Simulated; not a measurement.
What PBEsol and HSE06 cost for ZrO2

The system is a periodic cell of composition ZrO2. A run at the HSE06 level (96 atoms, 1×1×1 shifted k mesh) finished in 15 min, on 7 threads of an Arm Neoverse V2.

Cell: 96 atoms, space group P1, edges of 10.256, 10.423 and 10.590 Å, angles of 90°, 99.6° and 90°, 11.63 Å³ per atom. Single points with forces, populations and analysis of states, computed with an electronic-structure code. Settings: plane waves to 420 eV with PAW; a 1×1×1 shifted k mesh; no spin polarisation; symmetry off. Each run used 7 threads of an Arm Neoverse V2.

Method  Gap (eV)  Largest force (eV/Å)  Wall time  Notes
PBEsol  3.42      3.569                 75 s       also stress
HSE06   4.98      3.711                 15 min

No cost ratio is given, since the runs differ in settings. The gap is 1.56 eV wider with HSE06 than with PBEsol. The forces show that the atoms are well away from equilibrium.

The HSE06 run was launched with:
    dft run in.yaml --threads 7 --pin off --max-ram 26600MiB --runs-dir r --events-out ev --progress --plain

Each time is the wall time of a single run on a host shared with other jobs, which makes it rough. The times of the program are those of a development build of December 2026. Gaps are read on the k mesh, which can miss the band edges. The results hold for the settings shown, and need not be converged.
